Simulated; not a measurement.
Timings for CH6KSi: PBE, CCSD(T) and more

CH6KSi (SMILES C[SiH3].[K+]) has 9 atoms, and is taken here with a charge of +1 and with spin multiplicity 1. A run at the CCSD(T)/def2-TZVPPD level (223 basis functions) finished in 42 s, on 4 threads of an Arm Neoverse V2. Every run below took under a minute.

Neighbour distances: Si–C 1.86 Å, Si–H 1.49 to 1.51 Å, C–H 1.09 Å. No bond of normal length joins K and CH6Si, which come within 2.97 Å. Single points, computed with an electronic-structure code. Hardware for each run: 4 threads of an Arm Neoverse V2.

Method     Basis                        Energy (hartree)  Correlation energy (hartree)  Wall time  Notes
BLYP-D4    def2-TZVPPD (223 functions)  −930.96306        –                             2.3 s
PBE-D4     def2-TZVPPD (223 functions)  −930.55491        –                             1.8 s
B97M-V     def2-TZVPPD (223 functions)  −930.76602        –                             8.0 s
r²SCAN-D4  def2-TZVPPD (223 functions)  −930.90057        –                             3.2 s
HF         STO-3G (33 functions)        −919.52254        –                             0.10 s
B3LYP-D4   def2-TZVPPD (223 functions)  −931.04399        –                             2.4 s
HSE06-D4   def2-TZVPPD (223 functions)  −930.62841        –                             2.3 s
ωB97M-V    def2-TZVPPD (223 functions)  −930.90271        –                             8.0 s
B2PLYP     def2-TZVPPD (223 functions)  −930.67625        –                             4.3 s      11 frozen orbitals
MP2        def2-QZVPPD (407 functions)  −929.89818        −0.53914                      11 s       11 frozen orbitals
CCSD(T)    def2-TZVPPD (223 functions)  −929.87235        −0.53568                      42 s       11 frozen orbitals

With matching settings and hardware, ωB97M-V/def2-TZVPPD took about 4.4 times as long as PBE-D4/def2-TZVPPD, B2PLYP/def2-TZVPPD about 2.4 times and CCSD(T)/def2-TZVPPD about 23 times. No ratio to PBE-D4/def2-TZVPPD is drawn for MP2/def2-QZVPPD, since the runs differ in settings.

The CCSD(T)/def2-TZVPPD run was launched with:
    dft run in.yaml --threads 4 --pin off --events-out ev --progress --plain --max-ram 9574MiB

Times are wall-clock times, each measured once on a shared host, where other jobs can slow it. The times of the program are those of a development build of December 2026. Unless noted, its times include a search for a lower state from other starts. Results belong to these settings; their convergence is not shown here.
